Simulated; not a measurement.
Timings for TaS3: PBE, r²SCAN and more

The system is a periodic cell of composition TaS3. A relaxation of cell and atoms at the r²SCAN level (24 atoms, 4×10×4 k mesh) needed 22 min, on 8 threads of an Intel Xeon at 2.5 GHz (Skylake/Cascade Lake).

Starting cell: 24 atoms, space group P2_1/m, edges of 9.442, 3.330 and 14.438 Å, angles of 90°, 107.6° and 90°, 18.03 Å³ per atom. Relaxations of cell and atoms, computed with an electronic-structure code. Settings: a 4×10×4 k mesh; no spin polarisation. Each run used 8 threads of an Intel Xeon at 2.5 GHz (Skylake/Cascade Lake).

Method  Basis        Relaxed volume (Å³/atom)  Gap (eV)  Wall time
LDA     PAW, 420 eV  17.52                     none      11 min
PBE     PAW, 420 eV  21.16                     none      18 min
r²SCAN  PAW, 500 eV  19.55                     none      22 min

No ratio to PBE is drawn for r²SCAN, since the runs differ in settings.

The r²SCAN run was launched with:
    dft run input.yaml --threads 8 --pin off --max-ram 22528MiB --backend cpu --events-out ev --progress --plain --runs-dir out

Each time is the wall time of a single run on a shared host, where other jobs can slow it. The program was a development build of December 2026, and later builds may differ in speed. The results hold for the settings shown, and need not be converged.
